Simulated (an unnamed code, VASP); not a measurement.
# HfO2: results and run times by method

The system is a periodic cell of composition HfO2. A relaxation of cell and atoms at the r²SCAN level (6 atoms, 6×6×6 k mesh) took 59 min in VASP, with 1 MPI rank on a virtual AMD Turin.

Starting cell: 6 atoms, edges of 6.337 Å, angles of 120.1°, 120.1° and 89.8°, 29.94 Å³ per atom. Relaxation of cell and atoms, run with VASP 6.6.1. Settings: plane waves to 600 eV with PAW (Hf_pv, O); a 6×6×6 k mesh; no spin polarisation. r²SCAN took 59 min with 1 MPI rank on a virtual AMD Turin. Result: relaxed volume 29.71 Å³/atom, gap 5.17 eV.

The time of r²SCAN includes a first step with PBE, which took 3.2 min. A busy host probably lengthened the run of r²SCAN.

Starting cell: 6 atoms, space group I-42d, edges of 5.929 Å, angles of 121.2°, 121.2° and 87.9°, 24.10 Å³ per atom. Relaxation of cell and atoms, computed with the unnamed code. Settings: plane waves to 420 eV with PAW; a 6×6×6 k mesh; no spin polarisation; PBE. Result: relaxed volume 30.59 Å³/atom, gap 4.53 eV.

Each step of the r²SCAN run was launched with `mpirun -np 1 vasp_std > vasp.out`.

Times are wall-clock times, each measured once on a host shared with other jobs, which makes it rough. Gaps are read on the k mesh, which can miss the band edges. Results belong to these settings; their convergence is not shown here.
